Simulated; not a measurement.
# The cost of calculations on HfAu2Zn

The system is a crystal of composition HfAu2Zn. A relaxation of cell and atoms at the r²SCAN level (4 atoms, 12×12×12 k mesh) took 2.4 min, on 1 thread of an Arm Neoverse V2.

Starting cell: 4 atoms, space group Fm-3m, edges of 4.661 Å, angles of 60°, 17.89 Å³ per atom. Relaxations of cell and atoms, computed with an electronic-structure code. Settings: a 12×12×12 k mesh; no spin polarisation. Hardware for each run: 1 thread of an Arm Neoverse V2.

| Method | Basis | Relaxed volume (Å³/atom) | Gap (eV) | Wall time |
| --- | --- | --- | --- | --- |
| PBE | PAW, 420 eV | 17.94 | none | 64 s |
| r²SCAN | PAW, 500 eV | 17.47 | none | 2.4 min |

No cost ratio is given, since the runs differ in settings.

The r²SCAN run was launched with `dft run input.yaml --threads 1 --pin off --max-ram 2560MiB --backend cpu --events-out ev --progress --plain --runs-dir out`.

Times are wall-clock times, each measured once on a shared host, where other jobs can slow it. The program was a development build of December 2026, and later builds may differ in speed. The results hold for the settings shown, and need not be converged.
